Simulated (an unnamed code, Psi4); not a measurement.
Timings for CH5AlN: CCSD(T) and more

CH5AlN (SMILES [CH3][Al+][NH2]) has 8 atoms, and is taken here with a charge of +1 and with spin multiplicity 1. A run at the CCSD(T)/def2-TZVP level (129 basis functions) needed 25 s in the unnamed code, on 1 thread of an AMD EPYC (Zen 3).

Neighbour distances: Al–N 1.73 Å, Al–C 1.91 Å, N–H 1.02 Å, C–H 1.10 Å. Single points, computed with the unnamed code. Each run used 1 thread of an AMD EPYC (Zen 3).

Method   Basis                       Energy (hartree)  Correlation energy (hartree)  HOMO–LUMO gap (eV)  Wall time  Notes
PBE0     def2-TZVPD (162 functions)  −337.87685        –                             6.59                9.6 s      also forces
CCSD(T)  def2-TZVP (129 functions)   −337.46023        −0.48057                      –                   25 s       7 frozen orbitals

No cost ratio is given, since the runs differ in settings.

Another geometry was used too. Neighbour distances: Al–N 1.82 Å, Al–C 2.01 Å, N–H 1.02 Å, C–H 1.10 to 1.11 Å. Single point, computed with Psi4 1.11. Settings: 6-31G (41 functions); density fitting; BP86-D3(BJ). Result: energy −338.00427 hartree, HOMO–LUMO gap 1.26 eV.

Another geometry was used too. Neighbour distances: Al–N 1.75 Å, Al–C 1.96 Å, N–H 1.02 Å, C–H 1.10 Å. Single point, run with the unnamed code. Settings: def2-SVP (71 functions); no search from other starts. r²SCAN-D4 took 3.3 s on 1 thread of an AMD EPYC (Zen 3). Result: energy −337.82416 hartree, HOMO–LUMO gap 4.86 eV.

The CCSD(T)/def2-TZVP run was launched with:
    dft run input.yaml --threads 1 --pin off --max-ram 2610MiB --events-out events.jsonl --progress --plain --runs-dir runs

Each time is the wall time of a single run on a shared host, where other jobs can slow it. The times of the unnamed code are those of a development build of December 2026. Unless noted, its times include a search for a lower state from other starts. The results hold for the settings shown, and need not be converged.
